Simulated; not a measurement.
Timings for TiMo17HS36: PBE, r²SCAN and more

The system is a supercell of composition TiMo17HS36. A run at the r²SCAN level (55 atoms, 1×1×1 shifted k mesh) needed 16 s, on one NVIDIA H100 GPU and 2 threads of an AMD EPYC 7R13 (Zen 3). Every run below took under a minute.

Cell: 55 atoms, edges of 9.367, 9.367 and 12.083 Å, angles of 90°, 90° and 120°, 16.69 Å³ per atom. Single points with forces, computed with an electronic-structure code. Settings: a 1×1×1 shifted k mesh; spin-polarised; total moment held. Each one ran with one NVIDIA H100 GPU and 2 threads of an AMD EPYC 7R13 (Zen 3).

Method  Basis                         Gap (eV)  Largest force (eV/Å)  Net moment (μB)  Wall time
LDA     PAW (an earlier set), 420 eV  0.08      0.652                 1.00             10 s
PBE     PAW (an earlier set), 550 eV  0.13      0.006                 1.00             5.5 s
r²SCAN  PAW (an earlier set), 500 eV  0.24      0.313                 1.00             16 s

No ratio to PBE is drawn for r²SCAN, since the runs differ in settings.

Times are wall-clock times, each measured once on a host shared with other jobs, which makes it rough. Other jobs may have used the GPU too. The times of the program are those of a development build of December 2026. With spin, its times can include a search for a lower state. Gaps lie between the cell's highest filled and lowest empty level on the k mesh. The 1×1×1 mesh is coarse, and a denser one would cost more. Some runs may not have reached the lowest state. The results hold for the settings shown, and need not be converged.
